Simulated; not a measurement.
# The cost of calculations on C6H3FGe

C6H3FGe (SMILES C#CC(=[C]=[GeH][F])C#C) has 11 atoms, and is taken here as neutral and with spin multiplicity 1. A run at the r²SCAN-D4/def2-SVP level (145 basis functions) finished in 4.8 s, on 2 threads of an Arm Neoverse V1. Every run below took under ten seconds.

Neighbour distances include: Ge–F 1.78 Å, Ge–C 1.87 Å, C–C 1.20 to 1.42 Å, Ge–H 1.54 Å. Single points, run with an electronic-structure code. Each run used 2 threads of an Arm Neoverse V1.

| Method | Basis | Energy (hartree) | HOMO–LUMO gap (eV) | Wall time | Notes |
| --- | --- | --- | --- | --- | --- |
| r²SCAN-D4 | def2-SVP (145 functions) | −2406.36581 | 2.46 | 4.8 s | no search from other starts |
| HF | STO-3G (56 functions) | −2375.63500 | – | 0.46 s |  |

No ratio is drawn from the two times, since the runs differ in settings.

The r²SCAN-D4/def2-SVP run was launched with `dft run input.yaml --threads 2 --pin off --max-ram 6090MiB --events-out events.jsonl --progress --plain --runs-dir runs`.

Each time is the wall time of a single run on a shared host, where other jobs can slow it. The program was a development build of December 2026, and later builds may differ in speed. Unless noted, its times include a search for a lower state from other starts. Results belong to these settings; their convergence is not shown here.
